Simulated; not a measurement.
# CrSe: results and run times by method

The system is a crystal of composition CrSe. A relaxation of cell and atoms at the r²SCAN level (4 atoms, 12×12×6 k mesh) took 4.4 min, on 2 threads of an Intel Xeon Platinum 8375C (Ice Lake). Every run below took under five minutes.

Starting cell: 4 atoms, space group P6_3/mmc, edges of 3.776, 3.776 and 6.171 Å, angles of 90°, 90° and 120°, 19.05 Å³ per atom. Relaxation of cell and atoms, run with an electronic-structure code. Further output: populations and fields on a grid. Settings: plane waves to 500 eV with PAW; a 12×12×6 k mesh; spin-polarised. r²SCAN took 4.4 min on 2 threads of an Intel Xeon Platinum 8375C (Ice Lake). Result: relaxed volume 19.44 Å³/atom, no gap, net moment 8.00 μB.

Starting cell: 4 atoms, space group Fm-3m, edges of 3.803, 3.803 and 5.378 Å, angles of 90°, 19.45 Å³ per atom. Relaxation of cell and atoms, run with an electronic-structure code. Further output: DOS, Bader charges, populations and fields on a grid. Settings: plane waves to 420 eV with PAW; a 6×6×5 k mesh; spin-polarised; started from an earlier run. PBE+U (U = 3.79 eV on Cr) took 47 s on 2 threads of an Arm Neoverse V2. Result: relaxed volume 20.31 Å³/atom, no gap, net moment 8.00 μB.

The r²SCAN run was launched with `dft run input.yaml --threads 2 --pin off --max-ram 4096MiB --backend cpu --events-out ev --progress --plain --runs-dir out`.

Times are wall-clock times, each measured once on a host shared with other jobs, which makes it rough. The program was a development build of December 2026, and later builds may differ in speed. With spin, its times can include a search for a lower state. Some runs may not have reached the lowest state. The results hold for the settings shown, and need not be converged.
